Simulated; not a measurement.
# What PBE and CCSD(T) cost for CH3AlSi

CH3AlSi has 6 atoms, and is taken here as neutral and with spin multiplicity 1. A run at the CCSD(T)/def2-TZVPP level (157 basis functions) took 14 s, on 2 threads of an Arm Neoverse V1. Every run below took under a minute.

Neighbour distances: Si–C 1.64 Å, Al–C 1.94 Å, Si–H 1.49 Å, H–H 0.75 Å. No bond of normal length joins CHAlSi and H2, which come within 2.81 Å. Single points, computed with an electronic-structure code. Settings: def2-TZVPP (157 functions). Each one ran with 2 threads of an Arm Neoverse V1.
- PBE-D4: 1.5 s; energy −571.34595 hartree
- r²SCAN-D4: 3.3 s; energy −571.59291 hartree
- B3LYP-D4: 2.0 s; energy −571.73293 hartree
- PBE0-D4: 1.9 s; energy −571.38544 hartree, HOMO–LUMO gap 3.48 eV
- ωB97M-V: 7.0 s; energy −571.61372 hartree
- CCSD(T) (11 frozen orbitals): 14 s; energy −570.70993 hartree, correlation energy −0.41906 hartree

On like hardware and at like settings, r²SCAN-D4 took about 2.2 times as long as PBE-D4, ωB97M-V about 4.7 times and CCSD(T) about 9.3 times.

The CCSD(T) run was launched with `dft run in.yaml --threads 2 --pin off --events-out ev --progress --plain --max-ram 4352MiB`.

Each time is the wall time of a single run on a host shared with other jobs, which makes it rough. The times of the program are those of a development build of December 2026. Unless noted, its times include a search for a lower state from other starts. Results belong to these settings; their convergence is not shown here.
